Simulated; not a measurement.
# Timings for Si2N3H7: HF and r²SCAN

Si2N3H7 (SMILES N1N[SiH2]N[SiH2]1) has 12 atoms, and is taken here as neutral and with spin multiplicity 1. A run at the r²SCAN-D4/def2-SVP level (113 basis functions) finished in 5.1 s, on 2 threads of an Intel Xeon at 2.5 GHz (Skylake/Cascade Lake).

Neighbour distances: Si–N 1.73 Å, N–N 1.43 Å, Si–H 1.46 to 1.47 Å, N–H 1.00 to 1.01 Å. Single points, run with an electronic-structure code. Each one ran with 2 threads of an Intel Xeon at 2.5 GHz (Skylake/Cascade Lake).
- r²SCAN-D4 (def2-SVP, 113 functions; no search from other starts): 5.1 s; energy −747.02774 hartree
- HF (STO-3G, 40 functions): 1.3 s; energy −736.54836 hartree

No ratio is drawn from the two times, since the runs differ in settings.

The r²SCAN-D4/def2-SVP run was launched with `dft run input.yaml --threads 2 --pin off --max-ram 4350MiB --events-out events.jsonl --progress --plain --runs-dir runs`.

Times are wall-clock times, each measured once on a host shared with other jobs, which makes it rough. The program was a development build of December 2026, and later builds may differ in speed. Unless noted, its times include a search for a lower state from other starts. Results belong to these settings; their convergence is not shown here.
